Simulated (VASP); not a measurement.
# How long does r²SCAN take for AgS2?

The system is a crystal of composition AgS2. A run at the r²SCAN level (3 atoms, 11×11×7 k mesh) needed 6.2 min in VASP, with 1 MPI rank on an Intel Xeon.

Starting cell: 3 atoms, space group P-3m1, edges of 3.671, 3.671 and 4.667 Å, angles of 90°, 90° and 120°, 18.16 Å³ per atom. Relaxation of cell and atoms, run with VASP 6.6.1. Settings: plane waves to 500 eV with PAW (Ag, S); a 6×6×4 k mesh; no spin polarisation. PBE took 93 s with 1 MPI rank on an Intel Xeon Platinum 8488C (Sapphire Rapids). Result: relaxed volume 18.12 Å³/atom, no gap.

Another cell: 3 atoms, space group P-3m1, edges of 3.615, 3.615 and 5.130 Å, angles of 90°, 90° and 120°, 19.35 Å³ per atom. Single point with forces and stress, run with VASP 6.6.1. Settings: plane waves to 520 eV with PAW (Ag, S); an 11×11×7 k mesh; no spin polarisation. r²SCAN took 6.2 min with 1 MPI rank on an Intel Xeon. Result: no gap, pressure 4.4 GPa, largest force 0.933 eV/Å.

The forces show that the atoms are well away from equilibrium. The time of r²SCAN includes a first step with PBE, which took 87 s.

Each step of the r²SCAN run was launched with `mpirun -np 1 vasp_std > vasp.out`.

Times are wall-clock times, each measured once on a shared host, where other jobs can slow it. Results belong to these settings; their convergence is not shown here.
